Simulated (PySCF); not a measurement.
# How long does PBE0 take for C3H9NNa?

C3H9NNa has 14 atoms, and is taken here with a charge of +1 and with spin multiplicity 1. A run at the PBE0-D3(BJ)/def2-TZVP level (210 basis functions) finished in 17 s in PySCF, on 1 thread of an Arm Neoverse N1.

Neighbour distances: Na–N 2.32 Å, C–N 1.46 Å, C–H 1.10 to 1.11 Å. Single points, run with PySCF 2.14.0 (with in-house routines). Settings: def2-TZVP (210 functions); density fitting. Hardware for each run: 1 thread of an Arm Neoverse N1.

| Method | Energy (hartree) | HOMO–LUMO gap (eV) | Wall time |
| --- | --- | --- | --- |
| BLYP-D3(BJ) | −336.58588 | 3.83 | 31 s |
| M06-L | −336.63362 | 4.47 | 55 s |
| BHandHLYP | −336.53988 | 7.67 | 13 s |
| CAM-B3LYP-D3(BJ) | −336.56146 | 7.93 | 18 s |
| PBE0-D3(BJ) | −336.35396 | 6.06 | 17 s |

With matching settings and hardware, PBE0-D3(BJ) took about 0.53 times as long as BLYP-D3(BJ). A ratio under one can come from fewer iterations or a quieter host. No ratio to BLYP-D3(BJ) is drawn for M06-L, since the runs differ in settings.

Each time is the wall time of a single run on a shared host, where other jobs can slow it. The results hold for the settings shown, and need not be converged.
